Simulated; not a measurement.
# How long does r²SCAN take for GaSnNH2?

GaSnNH2 (SMILES [NH]=[Sn-][GaH+]) has 5 atoms, and is taken here as neutral and with spin multiplicity 1. A run at the r²SCAN-D4/def2-SVP level (82 basis functions) took 2.5 s, on 1 thread of an Arm Neoverse V2. Every run below took under ten seconds.

Neighbour distances: Ga–Sn 3.12 Å, Sn–N 1.82 Å, Ga–H 1.84 Å, N–H 1.01 Å. Single points, computed with an electronic-structure code. Each run used 1 thread of an Arm Neoverse V2.

| Method | Basis | Energy (hartree) | HOMO–LUMO gap (eV) | Wall time | Notes |
| --- | --- | --- | --- | --- | --- |
| r²SCAN-D4 | def2-SVP (82 functions) | −2194.76947 | 1.87 | 2.5 s | no search from other starts; core potential |
| HF | STO-3G (52 functions) | −7918.86354 | – | 6.9 s |  |

No ratio is drawn from the two times, since the runs differ in settings.

The r²SCAN-D4/def2-SVP run was launched with `dft run input.yaml --threads 1 --pin off --max-ram 2610MiB --events-out events.jsonl --progress --plain --runs-dir runs`.

Each time is the wall time of a single run on a shared host, where other jobs can slow it. The times of the program are those of a development build of December 2026. Unless noted, its times include a search for a lower state from other starts. The results hold for the settings shown, and need not be converged.
